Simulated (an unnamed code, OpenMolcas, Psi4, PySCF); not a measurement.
# CHF2 at 18 levels of theory: results, times and hardware

CHF2 (SMILES F[CH]F) has 4 atoms, and is taken here as neutral and with spin multiplicity 2. A run at the CCSD(T)/def2-TZVPP level (107 basis functions) finished in 19 s in the unnamed code, on 2 threads of an Arm Neoverse V2.

Neighbour distances: C–F 1.32 Å, C–H 1.09 Å. Single points, computed with the unnamed code. Settings: unrestricted.

| Method | Basis | Energy (hartree) | Correlation energy (hartree) | Wall time | Hardware | Notes |
| --- | --- | --- | --- | --- | --- | --- |
| BLYP | STO-3G (16 functions) | −234.85667 | – | 1.2 s | 1 thread, Arm Neoverse V1 |  |
| PBE | STO-3G (16 functions) | −234.69893 | – | 1.2 s | 1 thread, Arm Neoverse V1 |  |
| r²SCAN | STO-3G (16 functions) | −234.87541 | – | 3.6 s | 1 thread, Arm Neoverse V1 |  |
| HF | STO-3G (16 functions) | −234.00131 | – | 0.10 s | 1 thread, Arm Neoverse V1 |  |
| HSE06 | STO-3G (16 functions) | −234.73441 | – | 1.7 s | 1 thread, Arm Neoverse V1 |  |
| PBE0 | STO-3G (16 functions) | −234.74296 | – | 1.3 s | 1 thread, Arm Neoverse V1 |  |
| ωB97M-V | STO-3G (16 functions) | −234.94629 | – | 20 s | 1 thread, Arm Neoverse V1 |  |
| B2PLYP | STO-3G (16 functions) | −234.65933 | – | 1.4 s | 1 thread, Arm Neoverse V1 | 3 frozen orbitals |
| MP2 | STO-3G (16 functions) | −234.07338 | −0.07207 | 0.10 s | 1 thread, Arm Neoverse V1 | 3 frozen orbitals |
| RPA@PBE | STO-3G (16 functions) | −234.15477 | −0.18726 | 1.5 s | 1 thread, Arm Neoverse V1 | 3 frozen orbitals |
| CCSD(T) | STO-3G (16 functions) | −234.09863 | −0.09732 | 0.22 s | 1 thread, Arm Neoverse V1 | 3 frozen orbitals |
| CCSD(T) | def2-TZVPP (107 functions) | −238.03857 | −0.66396 | 19 s | 2 threads, Arm Neoverse V2 | 3 frozen orbitals |
| CCSDT | STO-3G (16 functions) | −234.09954 | −0.09823 | 0.70 s | 1 thread, Arm Neoverse V1 | 3 frozen orbitals |
| CCSDT(Q) | STO-3G (16 functions) | −234.09957 | −0.09826 | 1.2 s | 1 thread, Arm Neoverse V1 | 3 frozen orbitals |
| CCSDTQ | STO-3G (16 functions) | −234.09954 | −0.09823 | 1.7 min | 1 thread, Arm Neoverse V1 | 3 frozen orbitals |
| full CI | STO-3G (16 functions) | −234.09952 | – | 0.99 s | 1 thread, Arm Neoverse V1 | 3 frozen orbitals |

No ratio to PBE/STO-3G is drawn for the higher levels, because of different hardware or settings or searches for a lower state. CCSDTQ/STO-3G lies 0.91 millihartree below CCSD(T)/STO-3G.

The geometry is the same as above. Single points, computed with PySCF 2.14.0. Settings: STO-3G (16 functions); unrestricted. Each run used 1 thread of an AMD EPYC 9R45 (Zen 5).

| Method | Energy (hartree) | Correlation energy (hartree) | Dipole (D) | Notes |
| --- | --- | --- | --- | --- |
| PBE | −234.69893 | – | 0.54 |  |
| r²SCAN | −234.87540 | – | 0.56 |  |
| PBE0 | −234.74296 | – | 0.59 |  |
| B2PLYP | −234.65933 | – | – | 3 frozen orbitals |
| MP2 | −234.07338 | −0.07207 | – | 3 frozen orbitals |
| CISD | −234.09340 | −0.09209 | – | 3 frozen orbitals |
| CCSD(T) | −234.09863 | −0.09732 | – | 3 frozen orbitals |
| CCSDT | −234.09954 | −0.09823 | – | 3 frozen orbitals |

No ratio to PBE is drawn for the higher levels, because of a very short run. CCSDT lies 0.91 millihartree below CCSD(T).

The geometry is the same as above. Single points, run with Psi4 1.11. Settings: unrestricted.

| Method | Basis | Energy (hartree) | Correlation energy (hartree) | Dipole (D) | Hardware | Notes |
| --- | --- | --- | --- | --- | --- | --- |
| BLYP | 3-21G (29 functions) | −236.96743 | – | 1.10 | 1 thread, Intel Xeon 6975P-C (Granite Rapids) | also forces |
| r²SCAN | def2-TZVP (99 functions) | −238.32194 | – | 1.28 | 1 thread, Intel Xeon 6975P-C (Granite Rapids) |  |
| PBE0 | pcseg-2 (104 functions) | −238.18506 | – | 1.37 | 1 thread, Intel Xeon 6975P-C (Granite Rapids) | also forces |
| B2GP-PLYP | jun-cc-pVDZ (59 functions) | −238.10847 | – | – | 1 thread, Intel Xeon Platinum 8375C (Ice Lake) | no frozen orbitals; density fitting for correlation |
| MP2 | cc-pVTZ (104 functions) | −237.99837 | −0.63762 | – | 1 thread, AMD EPYC 7B13 (Zen 3) | 3 frozen orbitals |

No ratio to BLYP/3-21G is drawn for the higher levels, since the runs differ in hardware or settings.

The geometry is the same as above. Single points, run with OpenMolcas 26.06. Settings: STO-3G (16 functions); unrestricted. Each one ran with 1 thread of an Arm Neoverse V2.

| Method | Energy (hartree) | Dipole (D) |
| --- | --- | --- |
| PBE | −234.69893 | 0.54 |
| r²SCAN | −234.87539 | 0.56 |
| HF | −234.00131 | 0.91 |
| B3LYP | −234.92408 | 0.56 |

The CCSD(T)/def2-TZVPP run was launched with `dft run in.yaml --threads 2 --pin off --events-out ev --progress --plain --max-ram 4352MiB`.

Times are wall-clock times, each measured once on a host shared with other jobs, which makes it rough. The unnamed code was a development build of December 2026, and later builds may differ in speed. Unless noted, its times include a search for a lower state from other starts. Results belong to these settings; their convergence is not shown here.
